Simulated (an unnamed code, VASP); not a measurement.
# The cost of calculations on CsMnP

The system is a crystal of composition CsMnP. A run at the r²SCAN level (6 atoms, 5×5×3 k mesh) needed 15 min in VASP, with 1 MPI rank on an Intel Xeon Platinum 8488C (Sapphire Rapids).

Cell: 6 atoms, space group P4/nmm, edges of 4.280, 4.280 and 8.737 Å, angles of 90°, 26.67 Å³ per atom. Single point with forces, stress and populations, run with VASP 6.6.1. Settings: plane waves to 550 eV with PAW (Cs_sv, Mn_pv, P); a 5×5×3 k mesh; spin-polarised. r²SCAN took 15 min with 1 MPI rank on an Intel Xeon Platinum 8488C (Sapphire Rapids). Result: no gap, pressure 2.5 GPa, largest force 0.163 eV/Å, net moment 9.52 μB.

The time of r²SCAN includes a first step with PBE, which took 9.8 min.

The cell is the same as above. Single point with forces, stress and populations, run with the unnamed code. Settings: plane waves to 420 eV with PAW; a 4×4×2 k mesh; spin-polarised; PBE. Result: gap 0.65 eV, pressure −1.2 GPa, largest force 0.575 eV/Å.

The forces show that the atoms are well away from equilibrium.

Each step of the r²SCAN run was launched with `mpirun -np 1 vasp_std > vasp.out`.

Each time is the wall time of a single run on a shared host, where other jobs can slow it. Gaps are read on the k mesh, which can miss the band edges. The results hold for the settings shown, and need not be converged.
